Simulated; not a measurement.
# The cost of calculations on C7H7ClO

C7H7ClO (SMILES CC1=CC(Cl)=C(C=O)C1) has 16 atoms, and is taken here as neutral and with spin multiplicity 1. A run at the CCSD(T)/def2-SVP level (165 basis functions) finished in 2.7 min, on 2 threads of an Arm Neoverse V2. Every run below took under five minutes.

Neighbour distances: C–Cl 1.73 Å, C–O 1.22 Å, C–C 1.36 to 1.51 Å, C–H 1.09 to 1.12 Å. Single points, run with an electronic-structure code. Each run used 2 threads of an Arm Neoverse V2.
- MP2 (def2-TZVPP, 388 functions; 13 frozen orbitals): 40 s; energy −805.15845 hartree, correlation energy −1.53804 hartree
- CCSD(T) (def2-SVP, 165 functions; 13 frozen orbitals): 2.7 min; energy −804.42833 hartree, correlation energy −1.35146 hartree

No ratio is drawn from the two times, since the runs differ in settings.

Another geometry was used too. Neighbour distances: C–Cl 1.70 Å, C–O 1.21 Å, C–C 1.35 to 1.50 Å, C–H 1.07 to 1.11 Å. Single point, computed with an electronic-structure code. Settings: def2-SVP (165 functions); no search from other starts. r²SCAN-D4 took 5.7 s on 2 threads of an Arm Neoverse V2. Result: energy −805.73176 hartree, HOMO–LUMO gap 2.95 eV.

The CCSD(T)/def2-SVP run was launched with `dft run input.yaml --threads 2 --pin off --max-ram 5220MiB --events-out events.jsonl --progress --plain --runs-dir runs`.

Each time is the wall time of a single run on a shared host, where other jobs can slow it. The times of the program are those of a development build of December 2026. Unless noted, its times include a search for a lower state from other starts. Results belong to these settings; their convergence is not shown here.
